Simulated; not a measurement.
The cost of calculations on Ga64P64N

The system is a supercell of composition Ga64P64N. A run at the HSE06 level (129 atoms, 1×1×1 shifted k mesh) took 6.0 min, on one NVIDIA H100 GPU and 4 threads of an AMD EPYC 7R13 (Zen 3), building on an earlier run. Every run below took under ten minutes.

Cell: 129 atoms, edges of 15.420 Å, angles of 60°, 20.10 Å³ per atom. Single points with forces, computed with an electronic-structure code. Settings: spin-polarised; total moment held. Each one ran with one NVIDIA H100 GPU and 4 threads of an AMD EPYC 7R13 (Zen 3).

Method  Basis                         k mesh         Gap (eV)  Largest force (eV/Å)  Net moment (μB)  Wall time  Notes
PBE     PAW (an earlier set), 420 eV  1×1×1 shifted  0.75      0.012                 1.00             10 s       started from an earlier run
r²SCAN  PAW (an earlier set), 500 eV  2×2×2 shifted  1.05      0.334                 1.00             52 s
HSE06   PAW (an earlier set), 420 eV  1×1×1 shifted  1.70      0.477                 1.00             6.0 min    started from an earlier run; also populations, field gradients and analysis of states

No ratio to PBE is drawn for r²SCAN or HSE06, since the runs differ in settings. The gap is 0.95 eV wider with HSE06 than with PBE.

Times are wall-clock times, each measured once on a host shared with other jobs, which makes it rough. Other jobs may have used the GPU too. The program was a development build of December 2026, and later builds may differ in speed. With spin, its times can include a search for a lower state. Gaps lie between the cell's highest filled and lowest empty level on the k mesh. The results hold for the settings shown, and need not be converged.
